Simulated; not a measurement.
# Timings for ReMn2Al: PBE and r²SCAN

The system is a crystal of composition ReMn2Al. A relaxation of cell and atoms at the r²SCAN level (4 atoms, 14×14×14 k mesh) needed 90 s, on 1 thread of an Arm Neoverse V1.

Starting cell: 4 atoms, space group Fm-3m, edges of 4.127 Å, angles of 60°, 12.43 Å³ per atom. Relaxations of cell and atoms, computed with an electronic-structure code. Settings: a 14×14×14 k mesh; no spin polarisation. Hardware for each run: 1 thread of an Arm Neoverse V1.

| Method | Basis | Relaxed volume (Å³/atom) | Gap (eV) | Wall time |
| --- | --- | --- | --- | --- |
| PBE | PAW, 420 eV | 12.41 | none | 24 s |
| r²SCAN | PAW, 500 eV | 12.15 | none | 90 s |

No ratio is drawn from the two times, since the runs differ in settings.

The r²SCAN run was launched with `dft run input.yaml --threads 1 --pin off --max-ram 2560MiB --backend cpu --events-out ev --progress --plain --runs-dir out`.

Times are wall-clock times, each measured once on a shared host, where other jobs can slow it. The program was a development build of December 2026, and later builds may differ in speed. The results hold for the settings shown, and need not be converged.
